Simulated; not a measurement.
# GeSiNH: results and run times by method

GeSiNH has 4 atoms, and is taken here as neutral and with spin multiplicity 1. A run at the CCSDT(Q)/cc-pVDZ level (64 basis functions) took 40 s, on 1 thread of an Arm Neoverse V2.

Neighbour distances: Ge–Si 2.27 Å, Si–N 1.66 Å, Ge–H 1.82 Å, Si–H 1.69 Å. Single points, computed with an electronic-structure code. Each one ran with 1 thread of an Arm Neoverse V2.

| Method | Basis | Energy (hartree) | Correlation energy (hartree) | Wall time | Notes |
| --- | --- | --- | --- | --- | --- |
| BLYP | cc-pVDZ (64 functions) | −2421.73180 | – | 16 s | unrestricted |
| PBE | cc-pVDZ (64 functions) | −2421.15656 | – | 18 s | unrestricted |
| r²SCAN | cc-pVDZ (64 functions) | −2421.60278 | – | 65 s | unrestricted |
| HF | cc-pVDZ (64 functions) | −2419.15271 | – | 13 s | unrestricted |
| B3LYP | cc-pVDZ (64 functions) | −2421.72922 | – | 27 s | unrestricted |
| PBE0 | cc-pVDZ (64 functions) | −2421.21657 | – | 23 s | unrestricted |
| ωB97M-V | cc-pVDZ (64 functions) | −2421.50887 | – | 86 s | unrestricted |
| B2PLYP | cc-pVDZ (64 functions) | −2421.06743 | – | 25 s | 20 frozen orbitals; unrestricted |
| MP2 | 6-31G (53 functions) | −2419.12497 | −0.37122 | 7.0 s | no frozen orbitals; unrestricted |
| RPA@PBE | cc-pVDZ (64 functions) | −2419.64804 | −0.59843 | 23 s | 20 frozen orbitals; unrestricted |
| CCSD(T) | cc-pVDZ (64 functions) | −2419.50870 | −0.41203 | 20 s | 20 frozen orbitals |
| CCSDT(Q) | cc-pVDZ (64 functions) | −2419.51490 | −0.41823 | 40 s | 20 frozen orbitals |

With matching settings and hardware, CCSDT(Q)/cc-pVDZ took about 2.0 times as long as CCSD(T)/cc-pVDZ. ⟨S²⟩ of the unrestricted determinant reaches 1.48, against 0.00 for a pure spin state. CCSDT(Q)/cc-pVDZ lies 6.20 millihartree below CCSD(T)/cc-pVDZ. The T1 diagnostic reaches 0.075, so coupled cluster is less dependable here than usual.

The CCSDT(Q)/cc-pVDZ run was launched with `dft run in.yaml --threads 1 --pin off --events-out ev --progress --plain --max-ram 2393MiB`.

Times are wall-clock times, each measured once on a host shared with other jobs, which makes it rough. The program was a development build of December 2026, and later builds may differ in speed. Unless noted, its times include a search for a lower state from other starts. Results belong to these settings; their convergence is not shown here.
